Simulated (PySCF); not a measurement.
How long does ωB97X take for DyN2H4?

DyN2H4 has 7 atoms, and is taken here with a charge of +2 and with spin multiplicity 1. A run at the ωB97X level (78 basis functions) finished in 3.6 s in PySCF, on 2 threads of an Arm Neoverse V2, building on an earlier run. Every run below took under ten seconds.

Neighbour distances: Dy–N 1.96 Å, Dy–H 2.70 to 2.71 Å, N–H 1.03 to 1.04 Å. Single points with forces, computed with PySCF 2.14.0. Settings: Dy lcecp-2-SVP with ECP54, N def2-SVP, H def2-SVP (78 functions); density fitting; 8 f electrons in the core, outside the multiplicity; started from an earlier run. Each one ran with 2 threads of an Arm Neoverse V2.

Method  Energy (hartree)  HOMO–LUMO gap (eV)  Wall time
BP86    −155.27357        3.62                3.5 s
ωB97X   −155.15201        10.22               3.6 s

No cost ratio is given, because of a start from an earlier run.

The ωB97X run was launched with:
    OMP_NUM_THREADS=2 python run.py

Times are wall-clock times, each measured once on a shared host, where other jobs can slow it. The results hold for the settings shown, and need not be converged.
